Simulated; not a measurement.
# CH4FIn: results and run times by method

CH4FIn has 7 atoms, and is taken here with a charge of +1 and with spin multiplicity 2. A run at the PBE-QIDH/def2-TZVP level (136 basis functions) needed 29 s, on 2 threads of an Intel Xeon at 2.7 GHz. Every run below took under a minute.

Neighbour distances: In–C 2.18 Å, C–F 1.39 Å, In–H 1.72 to 1.73 Å, C–H 1.10 Å. Single point with forces, run with an electronic-structure code. Settings: ANO-RCC-VTZP (184 functions); restricted open-shell. PBE took 23 s on 2 threads of an Intel Xeon at 2.7 GHz. Result: energy −6020.48547 hartree.

Another geometry was used too. Neighbour distances: In–C 2.13 Å, C–F 1.42 Å, In–H 1.71 to 1.75 Å, C–H 1.10 to 1.12 Å. The geometry need not be a minimum. Single point with forces, computed with an electronic-structure code. Settings: def2-TZVP (136 functions); unrestricted; core potential. PBE-QIDH (6 frozen orbitals) took 29 s on 2 threads of an Intel Xeon at 2.7 GHz. Result: energy −329.74712 hartree.

The PBE-QIDH/def2-TZVP run was launched with `dft run in.yaml --threads 2 --pin off --events-out ev --progress --plain --max-ram 4352MiB`.

Times are wall-clock times, each measured once on a host shared with other jobs, which makes it rough. The times of the program are those of a development build of December 2026. Unless noted, its times include a search for a lower state from other starts. Results belong to these settings; their convergence is not shown here.
